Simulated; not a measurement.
# How long does r²SCAN take for CH5FSi?

CH5FSi has 8 atoms, and is taken here as neutral and with spin multiplicity 1. A run at the r²SCAN-D4/def2-SVP level (71 basis functions) finished in 1.6 s, on 1 thread of an Arm Neoverse V1.

Neighbour distances: Si–F 1.61 Å, Si–C 1.74 Å, Si–H 1.44 Å, C–H 1.07 to 1.08 Å. No bond of normal length joins CH3FSi, H and H, which come within 0.78 Å. Single points, run with an electronic-structure code. Each run used 1 thread of an Arm Neoverse V1.

| Method | Basis | Energy (hartree) | Wall time | Notes |
| --- | --- | --- | --- | --- |
| r²SCAN-D4 | def2-SVP (71 functions) | −430.10471 | 1.6 s | no search from other starts |
| HF | STO-3G (24 functions) | −423.79989 | 0.10 s |  |

No cost ratio is given, since the runs differ in settings.

The r²SCAN-D4/def2-SVP run was launched with `dft run input.yaml --threads 1 --pin off --max-ram 2610MiB --events-out events.jsonl --progress --plain --runs-dir runs`.

Times are wall-clock times, each measured once on a shared host, where other jobs can slow it. The program was a development build of December 2026, and later builds may differ in speed. Unless noted, its times include a search for a lower state from other starts. Results belong to these settings; their convergence is not shown here.
